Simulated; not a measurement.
# Timings for InSi63C63: r²SCAN and HSE06

The system is a supercell of composition InSi63C63 with a charge of +2 per cell. A run at the HSE06 level (127 atoms, 1×1×1 shifted k mesh) took 61 s, on one NVIDIA H100 GPU and 4 threads of an AMD EPYC 7R13 (Zen 3).

Cell: 127 atoms, edges of 12.388 Å, angles of 60°, 10.58 Å³ per atom. Single points with forces, computed with an electronic-structure code. Settings: a 1×1×1 shifted k mesh; spin-polarised; total moment held. Each run used one NVIDIA H100 GPU and 4 threads of an AMD EPYC 7R13 (Zen 3).
- r²SCAN (plane waves to 500 eV with PAW (an earlier set)): 9.1 s; gap 0.17 eV, largest force 0.161 eV/Å, net moment 1.00 μB
- HSE06 (plane waves to 420 eV with PAW (an earlier set)): 61 s; largest force 0.364 eV/Å

No ratio is drawn from the two times, since the runs differ in settings. At one k point in this cell, the results of HSE06 may be off.

Times are wall-clock times, each measured once on a shared host, where other jobs can slow it. Other jobs may have used the GPU too. The program was a development build of December 2026, and later builds may differ in speed. With spin, its times can include a search for a lower state. Gaps lie between the cell's highest filled and lowest empty level on the k mesh. The results hold for the settings shown, and need not be converged.
